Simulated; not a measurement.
# The cost of calculations on AlHOF

AlHOF has 4 atoms, and is taken here with a charge of −1 and with spin multiplicity 1. A run at the CCSD(T)/def2-TZVPPD level (145 basis functions) finished in 11 s, on 2 threads of an Intel Xeon 6975P-C (Granite Rapids). Every run below took under a minute.

Neighbour distances: Al–O 1.63 Å, F–H 0.96 Å. No bond of normal length joins AlO and HF, which come within 2.40 Å. Single points, computed with an electronic-structure code. Settings: def2-TZVPPD (145 functions). Each one ran with 2 threads of an Intel Xeon 6975P-C (Granite Rapids).

| Method | Energy (hartree) | Correlation energy (hartree) | HOMO–LUMO gap (eV) | Wall time | Notes |
| --- | --- | --- | --- | --- | --- |
| PBE-D4 | −417.96241 | – | – | 0.70 s |  |
| r²SCAN-D4 | −418.15209 | – | – | 2.0 s |  |
| B3LYP-D4 | −418.29185 | – | – | 1.4 s |  |
| PBE0-D4 | −417.96741 | – | 5.02 | 1.4 s |  |
| ωB97M-V | −418.19798 | – | – | 3.4 s |  |
| CCSD(T) | −417.55288 | −0.63524 | – | 11 s | 7 frozen orbitals |

At the same numerical settings on the same kind of machine, ωB97M-V took about 1.7 times as long as r²SCAN-D4, and CCSD(T) about 5.6 times.

The CCSD(T) run was launched with `dft run in.yaml --threads 2 --pin off --events-out ev --progress --plain --max-ram 4352MiB`.

Each time is the wall time of a single run on a shared host, where other jobs can slow it. The times of the program are those of a development build of December 2026. Unless noted, its times include a search for a lower state from other starts. The results hold for the settings shown, and need not be converged.
